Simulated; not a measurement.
# The cost of calculations on C7H6S2

C7H6S2 (SMILES Sc1cccc2c1C2S) has 15 atoms, and is taken here as neutral and with spin multiplicity 1. A run at the r²SCAN-D4/def2-SVP level (164 basis functions) needed 3.3 s, on 4 threads of an Arm Neoverse V1. Every run below took under ten seconds.

Neighbour distances: C–S 1.77 to 1.83 Å, C–C 1.36 to 1.48 Å, S–H 1.33 Å, C–H 1.08 Å. Single points, run with an electronic-structure code. Each run used 4 threads of an Arm Neoverse V1.
- r²SCAN-D4 (def2-SVP, 164 functions; no search from other starts): 3.3 s; energy −1065.98948 hartree
- HF (STO-3G, 59 functions): 0.32 s; energy −1051.53956 hartree

No ratio is drawn from the two times, since the runs differ in settings.

The r²SCAN-D4/def2-SVP run was launched with `dft run input.yaml --threads 4 --pin off --max-ram 7830MiB --events-out events.jsonl --progress --plain --runs-dir runs`.

Times are wall-clock times, each measured once on a shared host, where other jobs can slow it. The program was a development build of December 2026, and later builds may differ in speed. Unless noted, its times include a search for a lower state from other starts. The results hold for the settings shown, and need not be converged.
